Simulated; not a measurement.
MgSn23O48: results and run times by method

The system is a supercell of composition MgSn23O48 with a charge of +1 per cell. A run at the HSE06 level (72 atoms, 1×1×1 shifted k mesh) needed 66 s, on one NVIDIA GB200 GPU and 8 threads of an Arm Neoverse V2. Every run below took under five minutes.

Cell: 72 atoms, edges of 9.538, 9.538 and 9.636 Å, angles of 90°, 12.18 Å³ per atom. Single point with forces, populations and analysis of states, run with an electronic-structure code. Settings: plane waves to 420 eV with PAW; a 1×1×1 shifted k mesh; spin-polarised; symmetry off. HSE06 took 66 s on one NVIDIA GB200 GPU and 8 threads of an Arm Neoverse V2. Result: gap 0.11 eV, largest force 1.110 eV/Å, net moment 1.01 μB.

At one k point in this cell, the results of HSE06 may be off. The forces show that the atoms are well away from equilibrium.

Starting cell: 72 atoms, edges of 9.538, 9.538 and 9.636 Å, angles of 90°, 12.18 Å³ per atom. Its atoms' positions may differ from those above. Relaxation of the atoms, run with an electronic-structure code. Further output: populations. Settings: plane waves to 420 eV with PAW; a 1×1×1 shifted k mesh; spin-polarised; symmetry off. PBEsol took 7.4 s on one NVIDIA GB200 GPU and 8 threads of an Arm Neoverse V2. Result: gap 0.09 eV, net moment 1.00 μB.

The HSE06 run was launched with:
    dft run in.yaml --threads 8 --pin off --max-ram 118750MiB --runs-dir r --events-out ev --progress --plain --backend cuda --devices 0, --max-vram 170GiB

Each time is the wall time of a single run on a shared host, where other jobs can slow it. Other jobs may have used the GPU too. The program was a development build of December 2026, and later builds may differ in speed. With spin, its times can include a search for a lower state. Gaps lie between the cell's highest filled and lowest empty level on the k mesh. Results belong to these settings; their convergence is not shown here.
